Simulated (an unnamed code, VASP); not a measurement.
# The cost of calculations on HO

The system is a crystal of composition HO. A run at the PBE0 level (16 atoms, 4×4×2 k mesh) took 10 min in VASP, with 4 MPI ranks on an Intel Xeon Platinum 8375C (Ice Lake).

Starting cell: 16 atoms, space group P4_12_12, edges of 4.060, 4.060 and 8.000 Å, angles of 90°, 8.24 Å³ per atom. Relaxations of cell and atoms, run with the unnamed code. Settings: a 6×6×4 k mesh; no spin polarisation.
- PBE-D3(BJ) (plane waves to 420 eV with PAW): relaxed volume 8.04 Å³/atom, gap 4.62 eV
- r²SCAN (plane waves to 500 eV with PAW (an earlier set)): relaxed volume 7.59 Å³/atom, gap 5.48 eV

Another cell: 16 atoms, space group P4_12_12, edges of 3.990, 3.990 and 7.628 Å, angles of 90°, 7.59 Å³ per atom. Single points with forces and stress, run with VASP 6.6.1. Settings: no spin polarisation.
- r²SCAN (plane waves to 660 eV with PAW (H, O); 6×6×4 mesh): 9.1 min with 1 MPI rank on an AMD EPYC (Zen 5); gap 5.44 eV, pressure 0.5 GPa, largest force 0.320 eV/Å
- PBE0 (plane waves to 520 eV with PAW (H, O); 4×4×2 mesh; PRECFOCK = Fast): 10 min with 4 MPI ranks on an Intel Xeon Platinum 8375C (Ice Lake); gap 8.04 eV, pressure −0.5 GPa, largest force 0.516 eV/Å

No cost ratio is given, since the runs differ in hardware and settings. The times of r²SCAN and PBE0 include a first step with PBE, which took 2.3 min and 29 s.

Each step of the PBE0 run was launched with `mpirun -np 4 vasp_std > vasp.out`.

Times are wall-clock times, each measured once on a host shared with other jobs, which makes it rough. The unnamed code was a development build of December 2026. Gaps are read on the k mesh, which can miss the band edges. Results belong to these settings; their convergence is not shown here.
